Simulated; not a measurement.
# What r²SCAN and CCSD(T) cost for BSi2NH6Cl2

BSi2NH6Cl2 (SMILES [SiH3]N(BCl)[SiH2]Cl) has 12 atoms, and is taken here as neutral and with spin multiplicity 1. A run at the CCSD(T)/def2-SVP level (130 basis functions) took 17 s, on 2 threads of an Arm Neoverse V2.

Neighbour distances include: Si–Cl 2.07 Å, B–Cl 1.77 Å, Si–N 1.75 to 1.79 Å, B–N 1.41 Å. Single points, computed with an electronic-structure code. Each one ran with 2 threads of an Arm Neoverse V2.

| Method | Basis | Energy (hartree) | Correlation energy (hartree) | Wall time | Notes |
| --- | --- | --- | --- | --- | --- |
| MP2 | def2-TZVPP (314 functions) | −1580.69156 | −0.93110 | 11 s | 22 frozen orbitals |
| CCSD(T) | def2-SVP (130 functions) | −1579.94802 | −0.80356 | 17 s | 22 frozen orbitals |

No ratio is drawn from the two times, since the runs differ in settings.

Another geometry was used too. Neighbour distances include: Si–Cl 1.99 Å, B–Cl 1.71 Å, Si–N 1.75 to 1.78 Å, B–N 1.40 Å. Single point, computed with an electronic-structure code. Settings: def2-SVP (130 functions); no search from other starts. r²SCAN-D4 took 3.0 s on 2 threads of an Arm Neoverse V2. Result: energy −1582.06624 hartree, HOMO–LUMO gap 6.57 eV.

The CCSD(T)/def2-SVP run was launched with `dft run input.yaml --threads 2 --pin off --max-ram 6090MiB --events-out events.jsonl --progress --plain --runs-dir runs`.

Each time is the wall time of a single run on a host shared with other jobs, which makes it rough. The program was a development build of December 2026, and later builds may differ in speed. Unless noted, its times include a search for a lower state from other starts. Results belong to these settings; their convergence is not shown here.
